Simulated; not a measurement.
# How long does CCSD(T) take for C2H9BSi3?

C2H9BSi3 (SMILES B[SiH]([SiH3])[SiH2]C#C) has 15 atoms, and is taken here as neutral and with spin multiplicity 1. A run at the CCSD(T)/def2-SVP level (141 basis functions) needed 62 s, on 2 threads of an Intel Xeon at 2.5 GHz (Skylake/Cascade Lake). Every run below took under five minutes.

Neighbour distances include: Si–Si 2.36 Å, Si–C 1.83 Å, B–Si 1.99 Å, C–C 1.22 Å. Single points, run with an electronic-structure code. Each run used 2 threads of an Intel Xeon at 2.5 GHz (Skylake/Cascade Lake).

| Method | Basis | Energy (hartree) | Correlation energy (hartree) | Wall time | Notes |
| --- | --- | --- | --- | --- | --- |
| MP2 | def2-TZVPP (345 functions) | −973.20848 | −0.77404 | 56 s | 18 frozen orbitals |
| CCSD(T) | def2-SVP (141 functions) | −972.75546 | −0.74197 | 62 s | 18 frozen orbitals |

No ratio is drawn from the two times, since the runs differ in settings.

Another geometry was used too. Neighbour distances include: Si–Si 2.33 to 2.35 Å, Si–C 1.85 Å, B–Si 1.94 Å, C–C 1.20 Å. Single point, computed with an electronic-structure code. Settings: def2-SVP (141 functions); no search from other starts. r²SCAN-D4 took 9.3 s on 2 threads of an Intel Xeon at 2.5 GHz (Skylake/Cascade Lake). Result: energy −974.34098 hartree, HOMO–LUMO gap 3.64 eV.

The CCSD(T)/def2-SVP run was launched with `dft run input.yaml --threads 2 --pin off --max-ram 5220MiB --events-out events.jsonl --progress --plain --runs-dir runs`.

Times are wall-clock times, each measured once on a shared host, where other jobs can slow it. The program was a development build of December 2026, and later builds may differ in speed. Unless noted, its times include a search for a lower state from other starts. Results belong to these settings; their convergence is not shown here.
